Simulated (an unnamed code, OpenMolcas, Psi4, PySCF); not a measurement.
# Timings for AlSbH3F: PBE, CCSD(T) and more

AlSbH3F has 6 atoms, and is taken here with a charge of +1 and with spin multiplicity 2. A run at the CCSD(T)/def2-SVP level (73 basis functions) took 54 s in the unnamed code, on 1 thread of an Arm Neoverse V1.

Neighbour distances: Al–Sb 2.64 Å, Al–F 1.65 Å, Sb–H 1.71 Å, Al–H 1.58 Å. Single points, run with the unnamed code. Settings: def2-SVP (73 functions); unrestricted; core potential. Each one ran with 1 thread of an Arm Neoverse V1.

| Method | Energy (hartree) | Correlation energy (hartree) | Wall time | Notes |
| --- | --- | --- | --- | --- |
| PBE | −583.65235 | – | 10 s |  |
| revPBE | −583.85683 | – | 9.3 s |  |
| r²SCAN | −583.91744 | – | 24 s |  |
| HF | −581.95441 | – | 4.2 s |  |
| B3LYP | −583.99717 | – | 14 s |  |
| PBE0 | −583.68498 | – | 16 s |  |
| ωB97M-V | −583.79878 | – | 2.5 min |  |
| PBE-QIDH | −583.26973 | – | 22 s | 10 frozen orbitals |
| MP2 | −582.30440 | −0.34999 | 3.9 s | 10 frozen orbitals |
| RPA@PBE | −582.51446 | −0.60845 | 15 s | 10 frozen orbitals |
| CCSD(T) | −582.34585 | −0.39144 | 54 s | 10 frozen orbitals |

No ratio to PBE is drawn for the higher levels, because of different settings or searches for a lower state. MP2 gives 89 % of the correlation energy of CCSD(T).

The geometry is the same as above. Single points, run with Psi4 1.11. Settings: def2-SVP (73 functions); unrestricted; core potential.

| Method | Energy (hartree) | Correlation energy (hartree) | Hardware | Notes |
| --- | --- | --- | --- | --- |
| PBE | −583.65235 | – | 1 thread, Intel Xeon at 2.5 GHz (Skylake/Cascade Lake) | also forces |
| r²SCAN | −583.91769 | – | 1 thread, Intel Xeon at 2.5 GHz (Skylake/Cascade Lake) |  |
| HF | −581.95441 | – | 1 thread, Intel Xeon at 2.5 GHz (Skylake/Cascade Lake) | also forces |
| PBE0 | −583.68498 | – | 1 thread, Intel Xeon at 2.5 GHz (Skylake/Cascade Lake) |  |
| B2PLYP | −583.41523 | – | 1 thread, Intel Xeon Platinum 8488C (Sapphire Rapids) | 10 frozen orbitals; density fitting for correlation |
| MP2 | −582.30440 | −0.34999 | 1 thread, Intel Xeon at 2.5 GHz (Skylake/Cascade Lake) | 10 frozen orbitals |
| MP3 | −582.32482 | −0.37041 | 1 thread, Intel Xeon at 2.5 GHz (Skylake/Cascade Lake) | 10 frozen orbitals |
| CCSD(T) | −582.34585 | −0.39144 | 1 thread, Intel Xeon at 2.5 GHz (Skylake/Cascade Lake) | 10 frozen orbitals |

MP2 gives 89 % of the correlation energy of CCSD(T).

The geometry is the same as above. Single points, computed with PySCF 2.14.0. Settings: def2-SVP (73 functions); unrestricted; core potential. Each one ran with 1 thread of an Arm Neoverse V2.

| Method | Energy (hartree) | Correlation energy (hartree) | Notes |
| --- | --- | --- | --- |
| PBE | −583.65235 | – |  |
| r²SCAN | −583.91743 | – |  |
| PBE0 | −583.68498 | – |  |
| B2PLYP | −583.41525 | – | 10 frozen orbitals |
| CCSD(T) | −582.34585 | −0.39144 | 10 frozen orbitals |

The geometry is the same as above. Single points, computed with OpenMolcas 26.06. Settings: def2-SVP (73 functions); core potential. Each one ran with 1 thread of an AMD EPYC 7R43 (Zen 3).

| Method | Energy (hartree) | Notes |
| --- | --- | --- |
| PBE | −583.65234 | unrestricted |
| r²SCAN | −583.91745 | unrestricted |
| HF | −581.95441 | unrestricted |
| B3LYP | −583.99716 | unrestricted |
| CCSD(T) | −582.34585 | 10 frozen orbitals; restricted open-shell |

The CCSD(T) (unnamed code) run was launched with `dft run run.yaml --threads 1 --pin off --max-ram 3480MiB --events-out events.jsonl --progress --plain --runs-dir runs`.

Each time is the wall time of a single run on a shared host, where other jobs can slow it. The unnamed code was a development build of December 2026, and later builds may differ in speed. Unless noted, its times include a search for a lower state from other starts. The results hold for the settings shown, and need not be converged.
